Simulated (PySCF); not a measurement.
# How long does PBE0 take for C5H12OS?

C5H12OS (SMILES CCS(=O)C(C)C) has 19 atoms, and is taken here as neutral and with spin multiplicity 1. An NMR calculation at the PBE0/pcSseg-1 level (186 basis functions) needed 14 s in PySCF, on 1 thread of an AMD EPYC 9R45 (Zen 5). Every run below took under a minute.

Neighbour distances: S–O 1.47 Å, C–S 1.87 to 1.88 Å, C–C 1.51 to 1.52 Å, C–H 1.09 Å. NMR calculations, run with PySCF 2.14.0 (with in-house routines). Settings: pcSseg-1 (186 functions); density fitting. Each one ran with 1 thread of an AMD EPYC 9R45 (Zen 5).
- OLYP: 23 s; mean C shielding 156.0 ppm, mean H shielding 30.24 ppm, HOMO–LUMO gap 5.14 eV
- PBE0 (also field gradients): 14 s; mean C shielding 160.1 ppm, mean H shielding 30.21 ppm, HOMO–LUMO gap 7.36 eV

No ratio is drawn from the two times, since the runs differ in settings.

Each time is the wall time of a single run on a shared host, where other jobs can slow it. The results hold for the settings shown, and need not be converged.
